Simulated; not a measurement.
# GaC63: results and run times by method

The system is a supercell of composition GaC63 with a charge of −1 per cell. A run at the HSE06 level (64 atoms, 1×1×1 shifted k mesh) took 14 s, on one NVIDIA H100 GPU and 2 threads of an AMD EPYC 7R13 (Zen 3). Every run below took under a minute.

Cell: 64 atoms, edges of 7.108 Å, angles of 90°, 5.61 Å³ per atom. Single points with forces, populations and analysis of states, run with an electronic-structure code. Settings: a 1×1×1 shifted k mesh; no spin polarisation; symmetry off. Each run used one NVIDIA H100 GPU and 2 threads of an AMD EPYC 7R13 (Zen 3).

| Method | Basis | Gap (eV) | Largest force (eV/Å) | Wall time | Notes |
| --- | --- | --- | --- | --- | --- |
| r²SCAN | PAW, 500 eV | 4.77 | 0.323 | 5.6 s |  |
| HSE06 | PAW, 420 eV | – | 0.078 | 14 s | also fields on a grid |

No cost ratio is given, since the runs differ in settings. At one k point in this cell, the results of HSE06 may be off.

The HSE06 run was launched with `dft run in.yaml --threads 2 --pin off --max-ram 19000MiB --runs-dir r --events-out ev --progress --plain --backend cuda --devices 0, --max-vram 18GiB`.

Each time is the wall time of a single run on a host shared with other jobs, which makes it rough. Other jobs may have used the GPU too. The times of the program are those of a development build of December 2026. Gaps lie between the cell's highest filled and lowest empty level on the k mesh. The 1×1×1 mesh is coarse, and a denser one would cost more. The results hold for the settings shown, and need not be converged.
